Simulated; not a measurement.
# C6H4BrN: results and run times by method

C6H4BrN (SMILES N#CC1=CCC(Br)=C1) has 12 atoms, and is taken here as neutral and with spin multiplicity 1. A run at the CCSD(T)/def2-SVP level (150 basis functions) finished in 55 s, on 4 threads of an Arm Neoverse V1.

Neighbour distances: C–Br 1.87 Å, C–N 1.17 Å, C–C 1.35 to 1.50 Å, C–H 1.09 to 1.11 Å. Single points, run with an electronic-structure code. Hardware for each run: 4 threads of an Arm Neoverse V1.
- MP2 (def2-TZVPP, 321 functions; 16 frozen orbitals): 16 s; energy −2857.85620 hartree, correlation energy −1.40062 hartree
- CCSD(T) (def2-SVP, 150 functions; 16 frozen orbitals): 55 s; energy −2857.06653 hartree, correlation energy −1.24370 hartree

No ratio is drawn from the two times, since the runs differ in settings.

Another geometry was used too. Neighbour distances: C–Br 1.88 Å, C–N 1.15 Å, C–C 1.34 to 1.49 Å, C–H 1.07 to 1.09 Å. Single point, computed with an electronic-structure code. Settings: def2-SVP (150 functions); no search from other starts. r²SCAN-D4 took 2.3 s on 4 threads of an Arm Neoverse V1. Result: energy −2859.20448 hartree.

The CCSD(T)/def2-SVP run was launched with `dft run input.yaml --threads 4 --pin off --max-ram 7830MiB --events-out events.jsonl --progress --plain --runs-dir runs`.

Each time is the wall time of a single run on a host shared with other jobs, which makes it rough. The times of the program are those of a development build of December 2026. Unless noted, its times include a search for a lower state from other starts. The results hold for the settings shown, and need not be converged.
